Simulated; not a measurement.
AlSi2H2F: results and run times by method

AlSi2H2F (SMILES [F][Al]1[Si][SiH2]1) has 6 atoms, and is taken here as neutral and with spin multiplicity 3, which need not be its ground state. A run at the PBE0/def2-TZVPD level (187 basis functions) took 59 s, on 1 thread of an AMD EPYC (Zen 3).

Neighbour distances: Si–Si 2.43 Å, Al–Si 2.39 to 2.48 Å, Al–F 1.69 Å, Si–H 1.49 Å. Single points, computed with an electronic-structure code. Settings: unrestricted. Each run used 1 thread of an AMD EPYC (Zen 3).

Method     Basis                    Energy (hartree)  Wall time  Notes
r²SCAN-D4  def2-SVP (78 functions)  −921.99094        16 s       no search from other starts
HF         STO-3G (34 functions)    −909.30769        2.9 s

No cost ratio is given, since the runs differ in settings. A busy host probably lengthened the runs of r²SCAN-D4/def2-SVP and HF/STO-3G.

Another geometry was used too. Neighbour distances: Si–Si 2.24 Å, Al–Si 2.34 to 2.70 Å, Al–F 1.66 Å, Si–H 1.49 to 1.50 Å. Single point, computed with an electronic-structure code. Settings: def2-TZVPD (187 functions); unrestricted. PBE0 took 59 s on 1 thread of an AMD EPYC (Zen 3). Result: energy −922.01913 hartree.

The PBE0/def2-TZVPD run was launched with:
    dft run input.yaml --threads 1 --pin off --max-ram 2610MiB --events-out events.jsonl --progress --plain --runs-dir runs

Times are wall-clock times, each measured once on a shared host, where other jobs can slow it. The times of the program are those of a development build of December 2026. Unless noted, its times include a search for a lower state from other starts. Results belong to these settings; their convergence is not shown here.
